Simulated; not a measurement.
# The cost of calculations on GeSiOF2

GeSiOF2 has 5 atoms, and is taken here as neutral and with spin multiplicity 1. A run at the r²SCAN-D4/def2-SVP level (92 basis functions) took 2.3 s, on 1 thread of an Arm Neoverse V2. Every run below took under ten seconds.

Neighbour distances: Ge–Si 2.82 Å, Ge–F 1.85 Å, Si–O 1.50 Å. Single points, run with an electronic-structure code. Each one ran with 1 thread of an Arm Neoverse V2.

| Method | Basis | Energy (hartree) | HOMO–LUMO gap (eV) | Wall time | Notes |
| --- | --- | --- | --- | --- | --- |
| r²SCAN-D4 | def2-SVP (92 functions) | −2640.74510 | 3.66 | 2.3 s | no search from other starts |
| HF | STO-3G (42 functions) | −2607.19507 | – | 0.28 s |  |

No cost ratio is given, since the runs differ in settings.

The r²SCAN-D4/def2-SVP run was launched with `dft run input.yaml --threads 1 --pin off --max-ram 2610MiB --events-out events.jsonl --progress --plain --runs-dir runs`.

Times are wall-clock times, each measured once on a shared host, where other jobs can slow it. The times of the program are those of a development build of December 2026. Unless noted, its times include a search for a lower state from other starts. Results belong to these settings; their convergence is not shown here.
